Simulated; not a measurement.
# Na2Li2ZrP2: results and run times by method

The system is a crystal of composition Na2Li2ZrP2. A run at the r²SCAN level (7 atoms, 12×12×12 k mesh) needed 78 s, on 1 thread of an Intel Xeon Platinum 8375C (Ice Lake).

Cell: 7 atoms, space group R-3m, edges of 11.054 Å, angles of 20.5°, 20.67 Å³ per atom. Single points with forces and stress, computed with an electronic-structure code. Settings: a 12×12×12 k mesh; no spin polarisation. Each one ran with 1 thread of an Intel Xeon Platinum 8375C (Ice Lake).
- PBE (plane waves to 420 eV with PAW; also bands on a path, DOS, Bader charges, populations and fields on a grid): 3.2 min; no gap, pressure 0.0 GPa, largest force 0.003 eV/Å
- r²SCAN (plane waves to 500 eV with PAW): 78 s; no gap, pressure −0.1 GPa, largest force 0.051 eV/Å

No cost ratio is given, since the runs differ in settings.

The r²SCAN run was launched with `dft run input.yaml --threads 1 --pin off --max-ram 2560MiB --backend cpu --events-out ev --progress --plain --runs-dir out`.

Each time is the wall time of a single run on a shared host, where other jobs can slow it. The times of the program are those of a development build of December 2026. Results belong to these settings; their convergence is not shown here.
